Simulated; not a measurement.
# What HF and r²SCAN cost for CH3GaP

CH3GaP (SMILES C=[PH+][Ga]) has 6 atoms, and is taken here with a charge of +1 and with spin multiplicity 3, which need not be its ground state. A run at the r²SCAN-D4/def2-SVP level (79 basis functions) needed 1.5 s, on 2 threads of an Intel Xeon Platinum 8375C (Ice Lake). Every run below took under ten seconds.

Neighbour distances: Ga–P 2.70 Å, C–P 1.75 Å, P–H 1.43 Å, C–H 1.08 Å. Single points, computed with an electronic-structure code. Settings: unrestricted. Each run used 2 threads of an Intel Xeon Platinum 8375C (Ice Lake).

| Method | Basis | Energy (hartree) | Wall time | Notes |
| --- | --- | --- | --- | --- |
| r²SCAN-D4 | def2-SVP (79 functions) | −2305.32790 | 1.5 s | no search from other starts |
| HF | STO-3G (35 functions) | −2276.79034 | 5.1 s |  |

No cost ratio is given, since the runs differ in settings. ⟨S²⟩ of the unrestricted determinant reaches 3.08, against 2.00 for a pure spin state.

The r²SCAN-D4/def2-SVP run was launched with `dft run input.yaml --threads 2 --pin off --max-ram 4350MiB --events-out events.jsonl --progress --plain --runs-dir runs`.

Each time is the wall time of a single run on a host shared with other jobs, which makes it rough. The times of the program are those of a development build of December 2026. Unless noted, its times include a search for a lower state from other starts. The results hold for the settings shown, and need not be converged.
